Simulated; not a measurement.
# The cost of calculations on GaSiH3O4F2

GaSiH3O4F2 (SMILES [OH][Ga]([OH])[O][Si](O)(F)F) has 11 atoms, and is taken here as neutral and with spin multiplicity 3, which need not be its ground state. A run at the PBE0/def2-SVPD level (224 basis functions) finished in 72 s, on 2 threads of an Arm Neoverse V2. Every run below took under five minutes.

Neighbour distances: Ga–O 1.76 to 1.79 Å, Si–F 1.60 to 1.62 Å, Si–O 1.62 to 1.63 Å, O–H 0.96 to 0.97 Å. Single point, run with an electronic-structure code. Settings: def2-SVPD (224 functions); unrestricted. PBE0 took 72 s on 2 threads of an Arm Neoverse V2. Result: energy −2715.27839 hartree.

Another geometry was used too. Neighbour distances: Ga–O 1.73 to 1.77 Å, Si–F 1.58 to 1.60 Å, Si–O 1.59 to 1.60 Å, O–H 0.95 to 0.96 Å. Single point, computed with an electronic-structure code. Settings: def2-SVP (149 functions); unrestricted; no search from other starts. r²SCAN-D4 took 12 s on 2 threads of an Arm Neoverse V2. Result: energy −2715.84730 hartree.

The PBE0/def2-SVPD run was launched with `dft run input.yaml --threads 2 --pin off --max-ram 6090MiB --events-out events.jsonl --progress --plain --runs-dir runs`.

Each time is the wall time of a single run on a host shared with other jobs, which makes it rough. The times of the program are those of a development build of December 2026. Unless noted, its times include a search for a lower state from other starts. Results belong to these settings; their convergence is not shown here.
